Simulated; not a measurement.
# What PBE and RPA@PBE cost for Ge4H4

Ge4H4 has 8 atoms, and is taken here with a charge of −1 and with spin multiplicity 2. A run at the RPA@PBE/def2-TZVPD level (252 basis functions) needed 7.0 s, on 4 threads of an Intel Xeon 6975P-C (Granite Rapids), building on an earlier run.

Neighbour distances: Ge–Ge 2.50 to 2.95 Å, Ge–H 1.61 to 1.62 Å. Single points, computed with an electronic-structure code. Settings: def2-TZVPD (252 functions); unrestricted; no search from other starts; started from an earlier run. Each one ran with 4 threads of an Intel Xeon 6975P-C (Granite Rapids).

| Method | Energy (hartree) | Correlation energy (hartree) | Wall time | Notes |
| --- | --- | --- | --- | --- |
| PBE-D4 | −8309.23312 | – | 3.9 s |  |
| r²SCAN-D4 | −8310.44080 | – | 9.0 s | also forces |
| HSE06-D4 | −8309.43476 | – | 9.5 s |  |
| PBE0-D4 | −8309.43164 | – | 9.5 s |  |
| r²SCAN0-D4 | −8310.35631 | – | 13 s |  |
| MP2 | −8304.78737 | −1.00274 | 17 s | 36 frozen orbitals |
| RPA@PBE | −8305.24098 | −1.56174 | 7.0 s | 36 frozen orbitals |

No ratio to PBE-D4 is drawn for the higher levels, because of different settings or a start from an earlier run. ⟨S²⟩ of the unrestricted determinant reaches 1.20, against 0.75 for a pure spin state.

The RPA@PBE run was launched with `dft run in.yaml --threads 4 --pin off --events-out ev --progress --plain --max-ram 4787MiB`.

Each time is the wall time of a single run on a shared host, where other jobs can slow it. The program was a development build of December 2026, and later builds may differ in speed. The results hold for the settings shown, and need not be converged.
